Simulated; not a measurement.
# MgICl at 2 levels of theory: results, times and hardware

The system is a slab of composition MgICl. A run at the r²SCAN level (3 atoms, 12×12×1 k mesh) finished in 27 s, on 2 threads of an Arm Neoverse V1. Every run below took under a minute.

Cell: 3 atoms, edges of 3.846, 3.846 and 30.357 Å, angles of 90°, 90° and 120°. Single points with forces, stress and bands on a path, computed with an electronic-structure code. Settings: a 12×12×1 k mesh; no spin polarisation. Each run used 2 threads of an Arm Neoverse V1.
- PBE (plane waves to 420 eV with PAW): 11 s; gap 2.41 eV, largest force 0.091 eV/Å
- r²SCAN (plane waves to 500 eV with PAW): 27 s; gap 3.03 eV, largest force 0.000 eV/Å

No ratio is drawn from the two times, since the runs differ in settings.

The r²SCAN run was launched with `dft run input.yaml --threads 2 --pin off --max-ram 2764MiB --backend cpu --events-out ev --progress --plain --runs-dir out`.

Each time is the wall time of a single run on a host shared with other jobs, which makes it rough. The program was a development build of December 2026, and later builds may differ in speed. Gaps lie between the cell's highest filled and lowest empty level on the k mesh. Results belong to these settings; their convergence is not shown here.
